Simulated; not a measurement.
# How long does r²SCAN take for C2H2O3?

C2H2O3 (SMILES O=COC=O) has 7 atoms, and is taken here as neutral and with spin multiplicity 3, which need not be its ground state. A run at the r²SCAN+rVV10/def2-TZVPD level (212 basis functions) finished in 29 s, on 2 threads of an Arm Neoverse V1.

Neighbour distances: C–O 1.18 to 1.37 Å, C–H 1.10 Å. Single point with forces, run with an electronic-structure code. Settings: STO-3G (27 functions); unrestricted. revPBE took 2.6 s on 2 threads of an Arm Neoverse V1. Result: energy −298.75769 hartree, dipole 1.49 D.

Another geometry was used too. Neighbour distances: C–O 1.26 to 1.35 Å, C–H 1.09 to 1.11 Å. The geometry need not be a minimum. Single point with forces, computed with an electronic-structure code. Settings: def2-TZVPD (212 functions); restricted open-shell. r²SCAN+rVV10 took 29 s on 2 threads of an Arm Neoverse V1. Result: energy −302.84601 hartree, dipole 3.14 D.

The r²SCAN+rVV10/def2-TZVPD run was launched with `dft run in.yaml --threads 2 --pin off --events-out ev --progress --plain --max-ram 4352MiB`.

Each time is the wall time of a single run on a shared host, where other jobs can slow it. The times of the program are those of a development build of December 2026. Unless noted, its times include a search for a lower state from other starts. Results belong to these settings; their convergence is not shown here.
